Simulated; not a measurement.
# C2H8BFSi at 8 levels of theory: results, times and hardware

C2H8BFSi (SMILES B[SiH](F)CC) has 13 atoms, and is taken here as neutral and with spin multiplicity 1. A run at the CCSD(T)/def2-TZVPP level (278 basis functions) took 3.1 min, on 4 threads of an Arm Neoverse V2. Every run below took under five minutes.

Neighbour distances include: Si–F 1.61 Å, Si–C 1.87 Å, B–Si 2.00 Å, C–C 1.53 Å. Single points, run with an electronic-structure code. Each one ran with 4 threads of an Arm Neoverse V2.

| Method | Basis | Energy (hartree) | Correlation energy (hartree) | HOMO–LUMO gap (eV) | Dipole (D) | Wall time | Notes |
| --- | --- | --- | --- | --- | --- | --- | --- |
| PBE-D4 | def2-TZVPP (278 functions) | −494.92799 | – | 3.23 | 1.66 | 2.5 s | also forces |
| r²SCAN-D4 | def2-TZVPP (278 functions) | −495.19723 | – | 3.84 | 1.68 | 4.1 s | also forces |
| B3LYP-D4 | def2-TZVPP (278 functions) | −495.38501 | – | 5.10 | 1.69 | 4.4 s | also forces |
| PBE0-D4 | def2-TZVPP (278 functions) | −494.98364 | – | 5.49 | – | 2.7 s |  |
| ωB97X-V | def2-TZVPP (278 functions) | −495.22974 | – | 10.07 | – | 7.5 s |  |
| B2PLYP | def2-TZVPP (278 functions) | −495.05467 | – | – | – | 5.5 s | 9 frozen orbitals |
| MP2 | def2-QZVPP (538 functions) | −494.48710 | −0.88408 | – | – | 23 s | 9 frozen orbitals |
| CCSD(T) | def2-TZVPP (278 functions) | −494.49086 | −0.90683 | – | – | 3.1 min | 9 frozen orbitals |

On like hardware and at like settings, r²SCAN-D4/def2-TZVPP took about 1.7 times as long as PBE-D4/def2-TZVPP, and B3LYP-D4/def2-TZVPP about 1.8 times. No ratio to PBE-D4/def2-TZVPP is drawn for the other higher levels, since the runs differ in settings.

The CCSD(T)/def2-TZVPP run was launched with `dft run in.yaml --threads 4 --pin off --events-out ev --progress --plain --max-ram 10444MiB`.

Each time is the wall time of a single run on a host shared with other jobs, which makes it rough. The times of the program are those of a development build of December 2026. Unless noted, its times include a search for a lower state from other starts. The results hold for the settings shown, and need not be converged.
